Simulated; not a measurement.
How long does CCSD(T) take for C5H11F3Sn?

C5H11F3Sn (SMILES CC(C)(C)[CH2][Sn]([F])([F])[F]) has 20 atoms, and is taken here as neutral and with spin multiplicity 1. A run at the CCSD(T)/def2-TZVPP level (452 basis functions) needed 40 s, on one NVIDIA H100 GPU and 4 threads of an AMD EPYC 7R13 (Zen 3).

Neighbour distances: Sn–F 1.90 Å, Sn–C 2.12 Å, C–C 1.53 Å, C–H 1.09 Å. Single points, computed with an electronic-structure code. Settings: core potential. Hardware for each run: one NVIDIA H100 GPU and 4 threads of an AMD EPYC 7R13 (Zen 3).

Method     Basis                       Energy (hartree)  Correlation energy (hartree)  HOMO–LUMO gap (eV)  Dipole (D)  Wall time  Notes
BLYP-D4    def2-TZVPP (452 functions)  −711.15727        –                             5.24                –           3.0 s
revPBE-D4  def2-TZVPP (452 functions)  −711.24157        –                             5.37                –           3.5 s
B97M-V     def2-TZVPP (452 functions)  −711.22170        –                             5.86                –           4.1 s
r²SCAN-D4  def2-TZVPP (452 functions)  −711.15909        –                             5.86                5.65        3.7 s      also forces
BHLYP-D4   def2-TZVPP (452 functions)  −711.02549        –                             9.84                –           3.3 s
HSE06-D4   def2-TZVPP (452 functions)  −710.77680        –                             6.86                –           5.5 s
PBE0       def2-TZVPP (452 functions)  −710.78703        –                             –                   –           5.5 s
PBE-QIDH   def2-TZVPP (452 functions)  −710.53922        –                             –                   –           3.4 s      12 frozen orbitals
MP2        def2-QZVPP (868 functions)  −710.05816        −2.30143                      –                   –           7.0 s      12 frozen orbitals
RPA@PBE    def2-TZVPP (452 functions)  −710.64570        −3.03593                      –                   –           3.9 s      12 frozen orbitals
CCSD(T)    def2-TZVPP (452 functions)  −709.79687        −2.06784                      –                   –           40 s       12 frozen orbitals

No ratio to BLYP-D4/def2-TZVPP is drawn for the higher levels, because of different settings or a GPU on a shared host.

The CCSD(T)/def2-TZVPP run was launched with:
    dft run in.yaml --threads 4 --pin off --events-out ev --progress --plain --max-ram 66560MiB --backend cuda --devices 0, --max-vram 37GiB

Each time is the wall time of a single run on a shared host, where other jobs can slow it. Other jobs may have used the GPU too. The program was a development build of December 2026, and later builds may differ in speed. Unless noted, its times include a search for a lower state from other starts. The results hold for the settings shown, and need not be converged.
